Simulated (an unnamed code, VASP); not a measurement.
# How long does HSE06 take for Cd3Zn13Se16?

The system is a periodic cell of composition Cd3Zn13Se16. A run at the HSE06 level (96 atoms, 1×1×1 shifted k mesh) finished in 3.6 min in the unnamed code, on one NVIDIA GB300 GPU and 8 threads of an Arm Neoverse V2.

Cell: 96 atoms, space group P1, edges of 12.097, 13.981 and 13.253 Å, angles of 90°, 23.35 Å³ per atom. Single point with forces, populations and analysis of states, run with the unnamed code. Settings: plane waves to 420 eV with PAW; a 1×1×1 shifted k mesh; no spin polarisation; symmetry off. HSE06 took 3.6 min on one NVIDIA GB300 GPU and 8 threads of an Arm Neoverse V2. Result: gap 3.31 eV, largest force 0.052 eV/Å.

The cell is the same as above. Single point with forces and stress, run with VASP 6.6.1. Settings: plane waves to 500 eV with PAW (Cd, Se, Zn); a 1×1×1 shifted k mesh; no spin polarisation; symmetry off. PBEsol with 4 MPI ranks on an Intel Xeon 6975P-C (Granite Rapids). Result: gap 2.18 eV, pressure 0.3 GPa, largest force 0.026 eV/Å.

The HSE06 run was launched with `dft run in.yaml --threads 8 --pin off --max-ram 118750MiB --runs-dir r --events-out ev --progress --plain --backend cuda --devices 0,`.

Times are wall-clock times, each measured once on a host shared with other jobs, which makes it rough. Other jobs may have used the GPU too. The unnamed code was a development build of December 2026, and later builds may differ in speed. Gaps are read on the k mesh, which can miss the band edges. Results belong to these settings; their convergence is not shown here.
